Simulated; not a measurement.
# The cost of calculations on CH8OSSi

CH8OSSi has 12 atoms, and is taken here as neutral and with spin multiplicity 1. A run at the CCSD(T)/def2-TZVPP level (258 basis functions) needed 2.6 min, on 4 threads of an Intel Xeon at 2.5 GHz.

Neighbour distances include: Si–O 1.65 Å, C–O 1.41 Å, S–H 1.34 to 1.35 Å, Si–H 1.48 to 1.49 Å. No bond of normal length joins CH6OSi and H2S, which come within 2.13 Å. The geometry need not be a minimum. Single points, run with an electronic-structure code. Each one ran with 4 threads of an Intel Xeon at 2.5 GHz.

| Method | Basis | Energy (hartree) | Correlation energy (hartree) | HOMO–LUMO gap (eV) | Wall time | Notes |
| --- | --- | --- | --- | --- | --- | --- |
| LDA | def2-TZVPP (258 functions) | −802.40568 | – | – | 2.4 s |  |
| PBE-D4 | def2-TZVPP (258 functions) | −805.44737 | – | – | 3.5 s |  |
| B97M-V | def2-TZVPP (258 functions) | −805.71569 | – | – | 11 s |  |
| r²SCAN-D4 | def2-TZVPP (258 functions) | −805.79470 | – | – | 6.0 s |  |
| HF | STO-3G (36 functions) | −794.65896 | – | – | 0.31 s |  |
| B3LYP-D4 | def2-TZVPP (258 functions) | −805.97928 | – | – | 5.5 s |  |
| PBE0-D4 | def2-TZVPP (258 functions) | −805.52110 | – | 7.17 | 5.5 s |  |
| ωB97M-V | def2-TZVPP (258 functions) | −805.80640 | – | – | 13 s |  |
| PBE-QIDH | def2-TZVPP (258 functions) | −805.33325 | – | – | 9.5 s | 12 frozen orbitals |
| MP2 | def2-QZVPP (494 functions) | −804.77426 | −0.79646 | – | 46 s | 12 frozen orbitals |
| RPA@PBE | def2-TZVPP (258 functions) | −805.18001 | −1.28324 | – | 8.1 s | 12 frozen orbitals |
| CCSD(T) | def2-TZVPP (258 functions) | −804.77906 | −0.82810 | – | 2.6 min | 12 frozen orbitals |

With matching settings and hardware, PBE-QIDH/def2-TZVPP took about 2.7 times as long as PBE-D4/def2-TZVPP, RPA@PBE/def2-TZVPP about 2.3 times and CCSD(T)/def2-TZVPP about 45 times. No ratio to PBE-D4/def2-TZVPP is drawn for MP2/def2-QZVPP, since the runs differ in settings.

The CCSD(T)/def2-TZVPP run was launched with `dft run in.yaml --threads 4 --pin off --events-out ev --progress --plain --max-ram 9574MiB`.

Times are wall-clock times, each measured once on a shared host, where other jobs can slow it. The times of the program are those of a development build of December 2026. Unless noted, its times include a search for a lower state from other starts. The results hold for the settings shown, and need not be converged.
